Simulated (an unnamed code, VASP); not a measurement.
# What PBE cost for RbCuCl3

The system is a crystal of composition RbCuCl3.

Cell: 10 atoms, space group P6_3/mmc, edges of 7.061, 7.061 and 5.975 Å, angles of 90°, 90° and 120°, 25.79 Å³ per atom. Single points with forces, stress and populations, run with the unnamed code. Settings: plane waves to 420 eV with PAW; spin-polarised.
- PBE (3×3×4 mesh): 34 s on 1 thread of an Arm Neoverse V2; no gap, pressure 0.2 GPa, largest force 0.015 eV/Å, net moment 2.00 μB
- PBEsol (6×6×4 mesh; also Bader charges and fields on a grid): 69 s on 2 threads of an Arm Neoverse V1; no gap, pressure −2.1 GPa, largest force 0.275 eV/Å, net moment 2.00 μB

No cost ratio is given, since the runs differ in hardware and settings.

Another cell: 10 atoms, space group P6_3/mmc, edges of 7.284, 7.284 and 6.100 Å, angles of 90°, 90° and 120°, 28.03 Å³ per atom. Single point with forces and stress, computed with VASP 6.6.1. Settings: plane waves to 520 eV with PAW (Cl, Cu, Rb_sv); a 4×4×4 k mesh; no spin polarisation; r²SCAN with 1 MPI rank on an Intel Xeon Platinum 8259CL (Cascade Lake). Result: no gap, pressure −2.6 GPa, largest force 0.171 eV/Å.

r²SCAN includes a first step with PBE.

Each step of the r²SCAN run was launched with `mpirun -np 1 vasp_std > vasp.out`.

Each time is the wall time of a single run on a host shared with other jobs, which makes it rough. The unnamed code was a development build of December 2026, and later builds may differ in speed. With spin, its times can include a search for a lower state. Results belong to these settings; their convergence is not shown here.
